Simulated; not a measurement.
# Timings for Sc2Tl: PBE, r²SCAN and more

The system is a crystal of composition Sc2Tl. A run at the r²SCAN level (6 atoms, 12×10×4 k mesh) finished in 4.3 min, on 1 thread of an Intel Xeon Platinum 8488C (Sapphire Rapids). Every run below took under ten minutes.

Cell: 6 atoms, space group Pmmm, edges of 3.399, 4.240 and 9.952 Å, angles of 90°, 23.91 Å³ per atom. Single points with forces, stress, bands on a path, DOS, Bader charges, populations and fields on a grid, run with an electronic-structure code. Settings: a 12×10×4 k mesh. Each run used 1 thread of an Intel Xeon Platinum 8488C (Sapphire Rapids).
- LDA (plane waves to 420 eV with PAW; spin-polarised): 4.9 min; no gap, pressure −5.5 GPa, largest force 0.052 eV/Å, net moment 0.74 μB
- PBE (plane waves to 420 eV with PAW; spin-polarised; started from an earlier run): 3.0 min; no gap, pressure 0.0 GPa, largest force 0.003 eV/Å, net moment 1.54 μB
- r²SCAN (plane waves to 500 eV with PAW; no spin polarisation): 4.3 min; no gap, pressure −0.8 GPa, largest force 0.103 eV/Å

No ratio to PBE is drawn for r²SCAN, since the runs differ in settings.

The r²SCAN run was launched with `dft run input.yaml --threads 1 --pin off --max-ram 2560MiB --backend cpu --events-out ev --progress --plain --runs-dir out`.

Times are wall-clock times, each measured once on a host shared with other jobs, which makes it rough. The program was a development build of December 2026, and later builds may differ in speed. With spin, its times can include a search for a lower state. Results belong to these settings; their convergence is not shown here.
